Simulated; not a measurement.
# In3Ga13P16: results and run times by method

The system is a periodic cell of composition In3Ga13P16. A run at the HSE06+SOC level (128 atoms, 1×1×1 k mesh) finished in 23 min, on one NVIDIA GB200 GPU and 8 threads of an Arm Neoverse V2.

Cell: 128 atoms, space group P1, edges of 15.610 Å, angles of 60°, 21.01 Å³ per atom. Single point with forces, populations and analysis of states, run with an electronic-structure code. Settings: plane waves to 420 eV with PAW; a 1×1×1 k mesh; noncollinear spin. HSE06+SOC took 23 min on one NVIDIA GB200 GPU and 8 threads of an Arm Neoverse V2. Result: gap 2.25 eV, largest force 0.099 eV/Å.

Starting cell: 128 atoms, space group P1, edges of 15.619 Å, angles of 60°, 21.05 Å³ per atom. Relaxation of the atoms and part of the cell, run with an electronic-structure code. Further output: populations. Settings: plane waves to 420 eV with PAW; a 1×1×1 shifted k mesh; no spin polarisation. PBEsol took 8.7 s on one NVIDIA GB200 GPU and 8 threads of an Arm Neoverse V2. Result: relaxed volume 21.01 Å³/atom, gap 1.81 eV.

The HSE06+SOC run was launched with `dft run in.yaml --threads 8 --pin off --max-ram 118750MiB --runs-dir r --events-out ev --progress --plain --backend cuda --devices 0, --max-vram 170GiB`.

Each time is the wall time of a single run on a host shared with other jobs, which makes it rough. Other jobs may have used the GPU too. The program was a development build of December 2026, and later builds may differ in speed. With spin, its times can include a search for a lower state. Gaps are read on the k mesh, which can miss the band edges. Results belong to these settings; their convergence is not shown here.
